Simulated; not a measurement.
# Y16O24Cl: results and run times by method

The system is a supercell of composition Y16O24Cl with a charge of +1 per cell. A run at the HSE06 level (41 atoms, 1×1×1 shifted k mesh) needed 46 s, on 8 threads of an Intel Xeon Platinum 8375C (Ice Lake), building on an earlier run. Every run below took under a minute.

Cell: 41 atoms, edges of 9.229 Å, angles of 109.5°, 14.76 Å³ per atom. Single points with forces, computed with an electronic-structure code. Settings: a 1×1×1 shifted k mesh; no spin polarisation. Each run used 8 threads of an Intel Xeon Platinum 8375C (Ice Lake).

| Method | Basis | Gap (eV) | Largest force (eV/Å) | Wall time | Notes |
| --- | --- | --- | --- | --- | --- |
| LDA | PAW (an earlier set), 420 eV | 2.38 | 0.333 | 4.5 s |  |
| PBE | PAW (an earlier set), 550 eV | 2.41 | 0.019 | 6.6 s |  |
| r²SCAN | PAW (an earlier set), 500 eV | 2.76 | 0.334 | 8.8 s |  |
| HSE06 | PAW (an earlier set), 420 eV | 4.05 | 1.058 | 46 s | started from an earlier run; also populations and analysis of states |

No ratio to PBE is drawn for r²SCAN or HSE06, since the runs differ in settings. The gap is 1.67 eV wider with HSE06 than with LDA.

The HSE06 run was launched with `dft run input.yaml --threads 8 --pin off --max-ram 18841MiB --backend cpu --events-out ev --progress --plain --runs-dir out`.

Times are wall-clock times, each measured once on a host shared with other jobs, which makes it rough. The times of the program are those of a development build of December 2026. Gaps lie between the cell's highest filled and lowest empty level on the k mesh. The 1×1×1 mesh is coarse, and a denser one would cost more. Results belong to these settings; their convergence is not shown here.
